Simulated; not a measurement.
# The cost of calculations on C3H3FN2S

C3H3FN2S (SMILES Nc1csnc1F) has 10 atoms, and is taken here as neutral and with spin multiplicity 1. A run at the CCSD(T)/def2-SVP level (117 basis functions) finished in 15 s, on 2 threads of an Intel Xeon at 2.7 GHz.

Neighbour distances include: N–S 1.66 Å, C–S 1.73 Å, C–F 1.33 Å, C–N 1.30 to 1.38 Å. Single points, run with an electronic-structure code. Each run used 2 threads of an Intel Xeon at 2.7 GHz.
- MP2 (def2-TZVPP, 270 functions; 11 frozen orbitals): 9.6 s; energy −722.62581 hartree, correlation energy −1.29741 hartree
- CCSD(T) (def2-SVP, 117 functions; 11 frozen orbitals): 15 s; energy −721.89790 hartree, correlation energy −1.10046 hartree

No ratio is drawn from the two times, since the runs differ in settings.

Another geometry was used too. Neighbour distances include: N–S 1.63 Å, C–S 1.72 Å, C–F 1.34 Å, C–N 1.30 to 1.38 Å. Single point, computed with an electronic-structure code. Settings: def2-SVP (117 functions); no search from other starts. r²SCAN-D4 took 1.8 s on 2 threads of an Intel Xeon at 2.7 GHz. Result: energy −723.08106 hartree.

The CCSD(T)/def2-SVP run was launched with `dft run input.yaml --threads 2 --pin off --max-ram 4350MiB --events-out events.jsonl --progress --plain --runs-dir runs`.

Each time is the wall time of a single run on a host shared with other jobs, which makes it rough. The program was a development build of December 2026, and later builds may differ in speed. Unless noted, its times include a search for a lower state from other starts. The results hold for the settings shown, and need not be converged.
